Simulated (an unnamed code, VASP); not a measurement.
# The cost of calculations on Cd6In6P6S6

The system is an interface cell of composition Cd6In6P6S6. A run at the HSE06 level (24 atoms, 4×3×1 k mesh) took 29 s in the unnamed code, on one NVIDIA H100 GPU and 4 threads of an AMD EPYC 7R13 (Zen 3).

Cell: 24 atoms, edges of 4.156, 5.878 and 24.723 Å, angles of 90°. Single points with forces, populations and analysis of states, computed with the unnamed code. Settings: a 4×3×1 k mesh; no spin polarisation. Each one ran with one NVIDIA H100 GPU and 4 threads of an AMD EPYC 7R13 (Zen 3).

| Method | Basis | Gap (eV) | Largest force (eV/Å) | Wall time |
| --- | --- | --- | --- | --- |
| r²SCAN | PAW, 500 eV | 0.99 | 0.082 | 4.3 s |
| HSE06 | PAW, 420 eV | 1.38 | 0.138 | 29 s |

No ratio is drawn from the two times, since the runs differ in settings.

Another structure of this composition: 24 atoms, edges of 4.163, 6.784 and 21.400 Å, angles of 90°. Single point with forces and stress, computed with VASP 6.6.1. Settings: plane waves to 400 eV with PAW (Cd, In_d, P, S); a 6×4×2 k mesh; no spin polarisation; PBEsol, with 1 MPI rank on an Intel Xeon (Emerald Rapids). Result: gap 0.55 eV, largest force 0.027 eV/Å.

The HSE06 run was launched with `dft run in.yaml --threads 4 --pin off --max-ram 42750MiB --runs-dir r --events-out ev --progress --plain --backend cuda --devices 0, --max-vram 37GiB`.

Each time is the wall time of a single run on a shared host, where other jobs can slow it. Other jobs may have used the GPU too. The times of the unnamed code are those of a development build of December 2026. Gaps lie between the cell's highest filled and lowest empty level on the k mesh. Results belong to these settings; their convergence is not shown here.
